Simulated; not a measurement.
How long does CCSD(T) take for Al4N4?

Al4N4 has 8 atoms, and is taken here with a charge of −1 and with spin multiplicity 2. A run at the CCSD(T)/def2-SVPD level (176 basis functions) needed 2.2 min, on 4 threads of an Arm Neoverse V2, building on an earlier run. Every run below took under five minutes.

Neighbour distances: Al–N 1.70 to 1.84 Å, N–N 1.55 Å. Single points, run with an electronic-structure code. Settings: unrestricted; no search from other starts; started from an earlier run. Each run used 4 threads of an Arm Neoverse V2.

Method     Basis                       Energy (hartree)  Correlation energy (hartree)  Wall time  Notes
BLYP-D4    def2-TZVPD (320 functions)  −1188.97895       –                             11 s
PBE-D4     def2-TZVPD (320 functions)  −1188.18810       –                             11 s       also forces
r²SCAN-D4  def2-TZVPD (320 functions)  −1188.73924       –                             22 s
PBE0-D4    def2-TZVPD (320 functions)  −1188.25179       –                             23 s
PBE-QIDH   def2-TZVPD (320 functions)  −1187.84992       –                             27 s       24 frozen orbitals
CCSD(T)    def2-SVPD (176 functions)   −1186.05435       −0.97277                      2.2 min    24 frozen orbitals

No ratio to PBE-D4/def2-TZVPD is drawn for the higher levels, since the runs differ in settings.

The CCSD(T)/def2-SVPD run was launched with:
    dft run in.yaml --threads 4 --pin off --events-out ev --progress --plain --max-ram 4787MiB

Times are wall-clock times, each measured once on a host shared with other jobs, which makes it rough. The times of the program are those of a development build of December 2026. Results belong to these settings; their convergence is not shown here.
